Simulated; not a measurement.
# The cost of calculations on CH7Ge2

CH7Ge2 has 10 atoms, and is taken here with a charge of +1 and with spin multiplicity 1. A run at the r²SCAN-D4/def2-SVP level (113 basis functions) finished in 2.3 s, on 2 threads of an Arm Neoverse V1. Every run below took under ten seconds.

Neighbour distances: Ge–C 1.99 Å, Ge–H 1.71 to 1.72 Å, C–H 1.09 to 1.10 Å. No bond of normal length joins CH3Ge, GeH2, H and H, which come within 0.84 Å. Single points, computed with an electronic-structure code. Hardware for each run: 2 threads of an Arm Neoverse V1.
- r²SCAN-D4 (def2-SVP, 113 functions; no search from other starts): 2.3 s; energy −4195.35513 hartree
- HF (STO-3G, 48 functions): 0.28 s; energy −4144.62163 hartree

No ratio is drawn from the two times, since the runs differ in settings.

The r²SCAN-D4/def2-SVP run was launched with `dft run input.yaml --threads 2 --pin off --max-ram 4350MiB --events-out events.jsonl --progress --plain --runs-dir runs`.

Each time is the wall time of a single run on a shared host, where other jobs can slow it. The program was a development build of December 2026, and later builds may differ in speed. Unless noted, its times include a search for a lower state from other starts. The results hold for the settings shown, and need not be converged.
